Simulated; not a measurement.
# Cd47Se48: results and run times by method

The system is a supercell of composition Cd47Se48 with a charge of +1 per cell. A run at the HSE06 level (95 atoms, 1×1×1 shifted k mesh) took 6.7 min, on one NVIDIA GB200 GPU and 8 threads of an Arm Neoverse V2. Every run below took under ten minutes.

Cell: 95 atoms, edges of 12.907, 14.903 and 14.042 Å, angles of 90°, 28.43 Å³ per atom. Single point with forces, populations and analysis of states, computed with an electronic-structure code. Settings: plane waves to 420 eV with PAW; a 1×1×1 shifted k mesh; spin-polarised; symmetry off. HSE06 took 6.7 min on one NVIDIA GB200 GPU and 8 threads of an Arm Neoverse V2. Result: largest force 0.230 eV/Å.

At one k point in this cell, the results of HSE06 may be off.

Starting cell: 95 atoms, edges of 12.907, 14.903 and 14.042 Å, angles of 90°, 28.43 Å³ per atom. Its atoms' positions may differ from those above. Relaxation of the atoms, run with an electronic-structure code. Further output: populations. Settings: plane waves to 420 eV with PAW; a 1×1×1 shifted k mesh; spin-polarised; symmetry off. PBEsol took 18 s on one NVIDIA GB200 GPU and 8 threads of an Arm Neoverse V2. Result: gap 0.04 eV, net moment 0.81 μB.

The HSE06 run was launched with `dft run in.yaml --threads 8 --pin off --max-ram 118750MiB --runs-dir r --events-out ev --progress --plain --backend cuda --devices 0, --max-vram 170GiB`.

Each time is the wall time of a single run on a shared host, where other jobs can slow it. Other jobs may have used the GPU too. The times of the program are those of a development build of December 2026. With spin, its times can include a search for a lower state. Gaps lie between the cell's highest filled and lowest empty level on the k mesh. The results hold for the settings shown, and need not be converged.
